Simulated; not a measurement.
# How long does PBE0 take for C6O6V?

C6O6V has 13 atoms, and is taken here with a charge of +1 and with spin multiplicity 1. A run at the PBE0-D4/def2-TZVP level (417 basis functions) took 16 s, on 4 threads of an Intel Xeon Platinum 8375C (Ice Lake). Every run below took under a minute.

Neighbour distances: V–C 1.99 Å, C–O 1.16 Å. Single points, run with an electronic-structure code. Settings: def2-TZVP (417 functions); no search from other starts. Each one ran with 4 threads of an Intel Xeon Platinum 8375C (Ice Lake).

| Method | Energy (hartree) | HOMO–LUMO gap (eV) | Wall time | Notes |
| --- | --- | --- | --- | --- |
| PBE-D4 | −1623.13880 | – | 6.5 s | started from an earlier run |
| r²SCAN-D4 | −1623.68803 | 0.20 | 13 s | started from an earlier run |
| PBE0-D4 | −1623.07140 | 2.17 | 16 s |  |

No ratio to PBE-D4 is drawn for r²SCAN-D4 or PBE0-D4, because of different settings or a start from an earlier run.

The PBE0-D4 run was launched with `dft run in.yaml --threads 4 --pin off --events-out ev --progress --plain --max-ram 9574MiB`.

Times are wall-clock times, each measured once on a shared host, where other jobs can slow it. The program was a development build of December 2026, and later builds may differ in speed. The results hold for the settings shown, and need not be converged.
